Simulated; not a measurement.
# Timings for CsNa4Mg3: PBE and r²SCAN

The system is a crystal of composition CsNa4Mg3. A run at the r²SCAN level (8 atoms, 10×6×2 k mesh) finished in 66 s, on 1 thread of an Intel Xeon 6975P-C (Granite Rapids). Every run below took under five minutes.

Starting cell: 8 atoms, space group Pmmm, edges of 4.941, 5.961 and 6.176 Å, angles of 90°, 22.74 Å³ per atom. Relaxation of cell and atoms, run with an electronic-structure code. Settings: plane waves to 420 eV with PAW; a 3×3×3 k mesh; no spin polarisation. PBE took 67 s on 1 thread of an Intel Xeon 6975P-C (Granite Rapids). Result: relaxed volume 44.93 Å³/atom, no gap.

Another cell: 8 atoms, space group Pmmm, edges of 3.473, 5.568 and 15.053 Å, angles of 90°, 36.38 Å³ per atom. Single point with forces and stress, computed with an electronic-structure code. Settings: plane waves to 500 eV with PAW; a 10×6×2 k mesh; no spin polarisation. r²SCAN took 66 s on 1 thread of an Intel Xeon 6975P-C (Granite Rapids). Result: no gap, pressure 0.0 GPa, largest force 0.030 eV/Å.

The r²SCAN run was launched with `dft run input.yaml --threads 1 --pin off --max-ram 2560MiB --backend cpu --events-out ev --progress --plain --runs-dir out`.

Times are wall-clock times, each measured once on a host shared with other jobs, which makes it rough. The times of the program are those of a development build of December 2026. Results belong to these settings; their convergence is not shown here.
